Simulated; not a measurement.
# How long does CCSD(T) take for CH4CaGeSi?

CH4CaGeSi has 8 atoms, and is taken here as neutral and with spin multiplicity 1. A run at the CCSD(T)/def2-SVP level (108 basis functions) finished in 15 s, on 2 threads of an Arm Neoverse V1.

Neighbour distances include: Ca–Ge 2.98 Å, Ge–Si 2.42 Å, Ca–Si 2.68 Å, Si–C 1.93 Å. Single points, run with an electronic-structure code. Hardware for each run: 2 threads of an Arm Neoverse V1.
- PBE0 (def2-TZVPD, 206 functions; also forces): 11 s; energy −3083.97636 hartree, HOMO–LUMO gap 2.14 eV, dipole 8.12 D
- MP2 (def2-TZVPP, 213 functions; 20 frozen orbitals): 12 s; energy −3081.97489 hartree, correlation energy −0.75729 hartree
- CCSD(T) (def2-SVP, 108 functions; 20 frozen orbitals): 15 s; energy −3081.37795 hartree, correlation energy −0.65544 hartree

No ratio to PBE0/def2-TZVPD is drawn for MP2/def2-TZVPP or CCSD(T)/def2-SVP, since the runs differ in settings.

The CCSD(T)/def2-SVP run was launched with `dft run input.yaml --threads 2 --pin off --max-ram 4350MiB --events-out events.jsonl --progress --plain --runs-dir runs`.

Times are wall-clock times, each measured once on a host shared with other jobs, which makes it rough. The times of the program are those of a development build of December 2026. Unless noted, its times include a search for a lower state from other starts. The results hold for the settings shown, and need not be converged.
